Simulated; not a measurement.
# C4H9FOSe at 3 levels of theory: results, times and hardware

C4H9FOSe (SMILES CC[Se]COCF) has 16 atoms, and is taken here as neutral and with spin multiplicity 1. A run at the CCSD(T)/def2-SVP level (161 basis functions) took 76 s, on 4 threads of an Arm Neoverse V1. Every run below took under five minutes.

Neighbour distances include: C–Se 1.95 to 1.98 Å, C–F 1.39 Å, C–O 1.37 to 1.42 Å, C–C 1.52 Å. Single points, computed with an electronic-structure code. Each run used 4 threads of an Arm Neoverse V1.

| Method | Basis | Energy (hartree) | Correlation energy (hartree) | Wall time | Notes |
| --- | --- | --- | --- | --- | --- |
| MP2 | def2-TZVPP (360 functions) | −2732.42452 | −1.45547 | 13 s | 15 frozen orbitals |
| CCSD(T) | def2-SVP (161 functions) | −2731.54535 | −1.26516 | 76 s | 15 frozen orbitals |

No cost ratio is given, since the runs differ in settings.

Another geometry was used too. Neighbour distances include: C–Se 1.98 to 1.99 Å, C–F 1.35 Å, C–O 1.38 to 1.39 Å, C–C 1.52 Å. Single point, computed with an electronic-structure code. Settings: def2-SVP (161 functions); no search from other starts. r²SCAN-D4 took 2.4 s on 4 threads of an Arm Neoverse V1. Result: energy −2733.71230 hartree.

The CCSD(T)/def2-SVP run was launched with `dft run input.yaml --threads 4 --pin off --max-ram 7830MiB --events-out events.jsonl --progress --plain --runs-dir runs`.

Each time is the wall time of a single run on a shared host, where other jobs can slow it. The times of the program are those of a development build of December 2026. Unless noted, its times include a search for a lower state from other starts. The results hold for the settings shown, and need not be converged.
